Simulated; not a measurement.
# What HF and r²SCAN cost for C5H6O2

C5H6O2 (SMILES C#CC(C)C(=O)O) has 13 atoms, and is taken here as neutral and with spin multiplicity 1. A run at the r²SCAN-D4/def2-SVP level (128 basis functions) finished in 2.7 s, on 2 threads of an Intel Xeon at 2.7 GHz. Every run below took under ten seconds.

Neighbour distances: C–O 1.20 to 1.34 Å, C–C 1.20 to 1.53 Å, O–H 0.97 Å, C–H 1.05 to 1.10 Å. Single points, run with an electronic-structure code. Hardware for each run: 2 threads of an Intel Xeon at 2.7 GHz.
- r²SCAN-D4 (def2-SVP, 128 functions; no search from other starts): 2.7 s; energy −344.08624 hartree
- HF (STO-3G, 41 functions): 0.41 s; energy −338.10034 hartree

No cost ratio is given, since the runs differ in settings.

The r²SCAN-D4/def2-SVP run was launched with `dft run input.yaml --threads 2 --pin off --max-ram 4350MiB --events-out events.jsonl --progress --plain --runs-dir runs`.

Times are wall-clock times, each measured once on a host shared with other jobs, which makes it rough. The times of the program are those of a development build of December 2026. Unless noted, its times include a search for a lower state from other starts. Results belong to these settings; their convergence is not shown here.
